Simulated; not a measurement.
# What wPBEh and r²SCAN cost for C4H2F2Ti

C4H2F2Ti (SMILES C#[C][Ti]([F])([F])[C]#C) has 9 atoms, and is taken here as neutral and with spin multiplicity 3, which need not be its ground state. A run at the r²SCAN-D4/def2-SVP level (125 basis functions) needed 6.3 s, on 2 threads of an Intel Xeon Platinum 8488C (Sapphire Rapids). Every run below took under five minutes.

Neighbour distances: Ti–F 1.72 Å, Ti–C 2.02 Å, C–C 1.21 Å, C–H 1.06 Å. Single point, run with an electronic-structure code. Settings: def2-SVP (125 functions); unrestricted; no search from other starts. r²SCAN-D4 took 6.3 s on 2 threads of an Intel Xeon Platinum 8488C (Sapphire Rapids). Result: energy −1202.10250 hartree.

Another geometry was used too. Neighbour distances: Ti–F 1.75 to 1.87 Å, Ti–C 1.94 to 2.04 Å, C–C 1.29 to 1.50 Å, C–H 1.12 to 1.33 Å. The geometry need not be a minimum. Single point, run with an electronic-structure code. Settings: x2c-TZVPPall (278 functions); unrestricted. wPBEh took 85 s on 4 threads of an Intel Xeon Platinum 8488C (Sapphire Rapids). Result: energy −1206.80850 hartree.

The r²SCAN-D4/def2-SVP run was launched with `dft run input.yaml --threads 2 --pin off --max-ram 5220MiB --events-out events.jsonl --progress --plain --runs-dir runs`.

Each time is the wall time of a single run on a shared host, where other jobs can slow it. The program was a development build of December 2026, and later builds may differ in speed. Unless noted, its times include a search for a lower state from other starts. Results belong to these settings; their convergence is not shown here.
